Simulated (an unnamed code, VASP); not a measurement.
HfZn31S32: results and run times by method

The system is a supercell of composition HfZn31S32 with a charge of +2 per cell. A run at the HSE06 level (64 atoms, 1×1×1 shifted k mesh) took 34 s in the unnamed code, on one NVIDIA GB300 GPU and 8 threads of an Arm Neoverse V2.

Cell: 64 atoms, edges of 10.713 Å, angles of 90°, 19.21 Å³ per atom. Single points with forces, populations and analysis of states, run with the unnamed code. Settings: a 1×1×1 shifted k mesh; no spin polarisation; symmetry off. Each one ran with one NVIDIA GB300 GPU and 8 threads of an Arm Neoverse V2.

Method  Basis        Gap (eV)  Largest force (eV/Å)  Wall time
r²SCAN  PAW, 500 eV  2.54      0.037                 6.0 s
HSE06   PAW, 420 eV  3.28      0.111                 34 s

No ratio is drawn from the two times, since the runs differ in settings.

The cell is the same as above. Single point with forces, stress and fields on a grid, computed with VASP 6.6.1. Settings: plane waves to 400 eV with PAW (Hf_pv, S, Zn); a 1×1×1 shifted k mesh; no spin polarisation; symmetry off. PBEsol result: largest force 0.104 eV/Å.

The HSE06 run was launched with:
    dft run in.yaml --threads 8 --pin off --max-ram 118750MiB --runs-dir r --events-out ev --progress --plain --backend cuda --devices 0,

Times are wall-clock times, each measured once on a shared host, where other jobs can slow it. Other jobs may have used the GPU too. The times of the unnamed code are those of a development build of December 2026. Gaps lie between the cell's highest filled and lowest empty level on the k mesh. Results belong to these settings; their convergence is not shown here.
